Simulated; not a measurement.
# Timings for Si4NH10Cl: r²SCAN, CCSD(T) and more

Si4NH10Cl (SMILES N[Si]([SiH3])([SiH3])[SiH2]Cl) has 16 atoms, and is taken here as neutral and with spin multiplicity 1. A run at the CCSD(T)/def2-SVP level (154 basis functions) needed 24 s, on 4 threads of an Arm Neoverse V2. Every run below took under a minute.

Neighbour distances include: Si–Cl 2.09 Å, Si–Si 2.34 to 2.37 Å, Si–N 1.75 Å, Si–H 1.49 to 1.50 Å. Single points, run with an electronic-structure code. Each run used 4 threads of an Arm Neoverse V2.
- MP2 (def2-TZVPP, 381 functions; 26 frozen orbitals): 13 s; energy −1676.55828 hartree, correlation energy −0.90531 hartree
- CCSD(T) (def2-SVP, 154 functions; 26 frozen orbitals): 24 s; energy −1675.83456 hartree, correlation energy −0.82169 hartree

No cost ratio is given, since the runs differ in settings.

Another geometry was used too. Neighbour distances include: Si–Cl 2.04 Å, Si–Si 2.33 to 2.36 Å, Si–N 1.75 Å, Si–H 1.46 to 1.47 Å. Single point, computed with an electronic-structure code. Settings: def2-SVP (154 functions); no search from other starts. r²SCAN-D4 took 2.6 s on 4 threads of an Arm Neoverse V2. Result: energy −1678.27626 hartree.

The CCSD(T)/def2-SVP run was launched with `dft run input.yaml --threads 4 --pin off --max-ram 7830MiB --events-out events.jsonl --progress --plain --runs-dir runs`.

Each time is the wall time of a single run on a shared host, where other jobs can slow it. The times of the program are those of a development build of December 2026. Unless noted, its times include a search for a lower state from other starts. The results hold for the settings shown, and need not be converged.
